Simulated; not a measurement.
# The cost of calculations on In32P31Br

The system is a supercell of composition In32P31Br with a charge of +2 per cell. A run at the HSE06 level (64 atoms, 1×1×1 k mesh) finished in 62 s, on one NVIDIA H100 GPU and 2 threads of an AMD EPYC 7R13 (Zen 3).

Cell: 64 atoms, edges of 11.756 Å, angles of 90°, 25.39 Å³ per atom. Single points with forces, populations and analysis of states, run with an electronic-structure code. Settings: no spin polarisation. Each one ran with one NVIDIA H100 GPU and 2 threads of an AMD EPYC 7R13 (Zen 3).

| Method | Basis | k mesh | Gap (eV) | Largest force (eV/Å) | Wall time | Notes |
| --- | --- | --- | --- | --- | --- | --- |
| PBE | PAW, 420 eV | 1×1×1 shifted | 1.67 | 0.033 | 7.0 s | symmetry off |
| PBEsol | PAW, 420 eV | 1×1×1 | 0.56 | 0.089 | 4.7 s |  |
| r²SCAN | PAW, 500 eV | 1×1×1 shifted | 2.01 | 0.052 | 13 s | symmetry off |
| HSE06 | PAW, 420 eV | 1×1×1 | 1.49 | 0.125 | 62 s |  |

No ratio to PBE is drawn for r²SCAN or HSE06, since the runs differ in settings. From PBEsol to HSE06 the gap goes from 0.56 to 1.49 eV.

The HSE06 run was launched with `dft run in.yaml --threads 2 --pin off --max-ram 20900MiB --runs-dir r --events-out ev --progress --plain --backend cuda --devices 0, --max-vram 18GiB`.

Times are wall-clock times, each measured once on a shared host, where other jobs can slow it. Other jobs may have used the GPU too. The times of the program are those of a development build of December 2026. Gaps lie between the cell's highest filled and lowest empty level on the k mesh. Results belong to these settings; their convergence is not shown here.
